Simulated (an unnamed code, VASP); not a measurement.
# LaH3: results and run times by method

The system is a crystal of composition LaH3. A run at the HSE06 level (4 atoms, 6×6×6 k mesh) finished in 2.2 min in the unnamed code, on 2 threads of an Arm Neoverse N1.

Cell: 4 atoms, space group Fm-3m, edges of 3.941 Å, angles of 120°, 120° and 90°, 10.82 Å³ per atom. Single points with forces, stress and bands on a path, computed with the unnamed code. Settings: no spin polarisation. Hardware for each run: 2 threads of an Arm Neoverse N1.

| Method | Basis | k mesh | Gap (eV) | Pressure (GPa) | Wall time | Notes |
| --- | --- | --- | --- | --- | --- | --- |
| PBE | PAW, 420 eV | 10×10×10 | none | −0.2 | 4.4 s | also fields on a grid |
| r²SCAN | PAW, 500 eV | 10×10×10 | 0.15 | 0.0 | 7.7 s |  |
| HSE06 | PAW, 420 eV | 6×6×6 | 0.26 | −0.8 | 2.2 min |  |
| PBE0 | PAW, 420 eV | 6×6×6 | 0.89 | −0.7 | 2.3 min | also fields on a grid |

No ratio to PBE is drawn for r²SCAN, HSE06 or PBE0, since the runs differ in settings.

Starting cell: 4 atoms, space group I4/mmm, edges of 4.048 Å, angles of 124.7°, 124.7° and 82°, 10.77 Å³ per atom. Relaxations of cell and atoms, computed with VASP 6.6.1. Settings: no spin polarisation.

| Method | Basis | k mesh | Relaxed volume (Å³/atom) | Gap (eV) |
| --- | --- | --- | --- | --- |
| LDA | PAW (H, La), 500 eV | 15×15×15 | 10.19 | none |
| r²SCAN | PAW (H, La), 550 eV | 9×9×9 | 10.78 | 0.14 |

r²SCAN includes a first relaxation with PBE.

Starting cell: 4 atoms, space group Fm-3m, edges of 3.941 Å, angles of 120°, 120° and 90°, 10.82 Å³ per atom. Relaxation of cell and atoms, computed with the unnamed code. Settings: plane waves to 420 eV with PAW; a 6×6×6 k mesh; no spin polarisation. HSE06 took 3.0 min on 2 threads of an Arm Neoverse N1. Result: relaxed volume 10.71 Å³/atom, gap 0.24 eV.

The HSE06 (single point) run was launched with `dft run input.yaml --threads 2 --pin off --max-ram 2211MiB --backend cpu --events-out ev --progress --plain --runs-dir out`.

Times are wall-clock times, each measured once on a host shared with other jobs, which makes it rough. The unnamed code was a development build of December 2026, and later builds may differ in speed. Gaps are read on the k mesh, which can miss the band edges. The results hold for the settings shown, and need not be converged.
